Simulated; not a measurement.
Timings for CH6N2OSi2: r²SCAN and PBE0

CH6N2OSi2 (SMILES N#C[SiH](O)N[SiH3]) has 12 atoms, and is taken here as neutral and with spin multiplicity 3, which need not be its ground state. A run at the PBE0/def2-SVPD level (179 basis functions) finished in 50 s, on 2 threads of an Arm Neoverse V2.

Neighbour distances include: Si–O 1.66 Å, Si–N 1.72 to 1.76 Å, Si–C 1.87 Å, C–N 1.16 Å. Single point, run with an electronic-structure code. Settings: def2-SVPD (179 functions); unrestricted. PBE0 took 50 s on 2 threads of an Arm Neoverse V2. Result: energy −804.45748 hartree.

Another geometry was used too. Neighbour distances include: Si–O 1.62 Å, Si–N 1.73 to 1.74 Å, Si–C 1.87 Å, C–N 1.14 Å. Single point, computed with an electronic-structure code. Settings: def2-SVP (122 functions); unrestricted; no search from other starts. r²SCAN-D4 took 13 s on 2 threads of an Arm Neoverse V2. Result: energy −804.75584 hartree.

The PBE0/def2-SVPD run was launched with:
    dft run input.yaml --threads 2 --pin off --max-ram 5220MiB --events-out events.jsonl --progress --plain --runs-dir runs

Times are wall-clock times, each measured once on a host shared with other jobs, which makes it rough. The program was a development build of December 2026, and later builds may differ in speed. Unless noted, its times include a search for a lower state from other starts. Results belong to these settings; their convergence is not shown here.
